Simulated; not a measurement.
Timings for AgTlF2: PBE, r²SCAN and more

The system is a crystal of composition AgTlF2. A run at the r²SCAN level (4 atoms, 9×9×6 k mesh) finished in 7.2 s, on 1 thread of an Intel Xeon 6975P-C (Granite Rapids), building on an earlier run.

Cell: 4 atoms, space group P-3m1, edges of 3.771, 3.771 and 6.191 Å, angles of 90°, 90° and 120°, 19.06 Å³ per atom. Single points, computed with an electronic-structure code. Settings: a 9×9×6 k mesh; no spin polarisation. Hardware for each run: 1 thread of an Intel Xeon 6975P-C (Granite Rapids).

Method  Basis        Gap (eV)  Pressure (GPa)  Largest force (eV/Å)  Wall time  Notes
PBE     PAW, 420 eV  1.25      –               –                     7.2 s      started from an earlier run; also bands on a path
PBEsol  PAW, 420 eV  1.12      −3.8            0.043                 27 s       also forces, stress, bands on a path, DOS, Bader charges and populations
r²SCAN  PAW, 500 eV  1.64      –               –                     7.2 s      started from an earlier run; also analysis of states

No ratio to PBE is drawn for r²SCAN, since the runs differ in settings.

The r²SCAN run was launched with:
    dft run input.yaml --threads 1 --pin off --max-ram 2048MiB --backend cpu --events-out ev --progress --plain --runs-dir out

Times are wall-clock times, each measured once on a host shared with other jobs, which makes it rough. The program was a development build of December 2026, and later builds may differ in speed. Gaps are read on the k mesh, which can miss the band edges. The results hold for the settings shown, and need not be converged.
